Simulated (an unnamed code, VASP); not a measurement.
# LaTlTe2 at 2 levels of theory: results, times and hardware

The system is a crystal of composition LaTlTe2. A relaxation of cell and atoms at the r²SCAN+rVV10 level (8 atoms, 6×4×4 k mesh) finished in 3.6 min in the unnamed code, on 2 threads of an AMD EPYC 7R13 (Zen 3).

Starting cell: 8 atoms, space group Pmmn, edges of 4.559, 6.549 and 9.623 Å, angles of 90°, 35.92 Å³ per atom. Relaxation of cell and atoms, computed with the unnamed code. Settings: plane waves to 500 eV with PAW; a 6×4×4 k mesh; no spin polarisation. r²SCAN+rVV10 took 3.6 min on 2 threads of an AMD EPYC 7R13 (Zen 3). Result: relaxed volume 37.14 Å³/atom, gap 1.09 eV.

The cell is the same as at the start above. Single point with forces and stress, run with VASP 6.6.1. Settings: plane waves to 500 eV with PAW (La, Te, Tl_d); a 4×4×2 k mesh; no spin polarisation; PBEsol. Result: gap 0.72 eV, pressure 0.0 GPa, largest force 0.011 eV/Å.

The r²SCAN+rVV10 run was launched with `dft run input.yaml --threads 2 --pin off --max-ram 20275MiB --backend cpu --events-out ev --progress --plain --runs-dir out`.

Each time is the wall time of a single run on a shared host, where other jobs can slow it. The unnamed code was a development build of December 2026, and later builds may differ in speed. Gaps are read on the k mesh, which can miss the band edges. The results hold for the settings shown, and need not be converged.
